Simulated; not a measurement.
# Ga36CN36H4O at 4 levels of theory: results, times and hardware

The system is a slab of composition Ga36CN36H4O. A run at the HSE06-D3(BJ) level (78 atoms, 1×1×1 k mesh) finished in 3.3 min, on 8 threads of an Intel Xeon Platinum 8259CL (Cascade Lake). Every run below took under five minutes.

Cell: 78 atoms, edges of 9.567, 10.370 and 21.944 Å, angles of 90°. Single points, computed with an electronic-structure code. Settings: a 1×1×1 k mesh; no spin polarisation.
- PBE (plane waves to 420 eV with PAW; also forces): 7.0 s on one NVIDIA H100 GPU and 4 threads of an AMD EPYC 7R13 (Zen 3); gap 0.71 eV, largest force 2.418 eV/Å
- revPBE-D3(BJ) (plane waves to 420 eV with PAW; also forces): 5.5 s on one NVIDIA H100 GPU and 4 threads of an AMD EPYC 7R13 (Zen 3); gap 0.73 eV, largest force 2.443 eV/Å
- r²SCAN (plane waves to 500 eV with PAW; also forces): 15 s on one NVIDIA H100 GPU and 4 threads of an AMD EPYC 7R13 (Zen 3); gap 0.98 eV, largest force 2.842 eV/Å
- HSE06-D3(BJ) (plane waves to 420 eV with PAW): 3.3 min on 8 threads of an Intel Xeon Platinum 8259CL (Cascade Lake); gap 1.77 eV
- HSE06-D3(BJ) (plane waves to 420 eV with PAW): 15 s on one NVIDIA H100 GPU and 4 threads of an AMD EPYC 7R13 (Zen 3); gap 1.77 eV

No ratio to PBE is drawn for r²SCAN, HSE06-D3(BJ) (CPU) or HSE06-D3(BJ) (GPU), since the runs differ in hardware or settings. The gap is 1.06 eV wider with HSE06-D3(BJ) (CPU) than with PBE. The forces show that the atoms are well away from equilibrium.

The HSE06-D3(BJ) (CPU) run was launched with `dft run input.yaml --threads 8 --pin off --max-ram 15360MiB --backend cpu --events-out ev --progress --plain --runs-dir out`.

Times are wall-clock times, each measured once on a host shared with other jobs, which makes it rough. Other jobs may have used the GPU too. The program was a development build of December 2026, and later builds may differ in speed. Gaps lie between the cell's highest filled and lowest empty level on the k mesh. The results hold for the settings shown, and need not be converged.
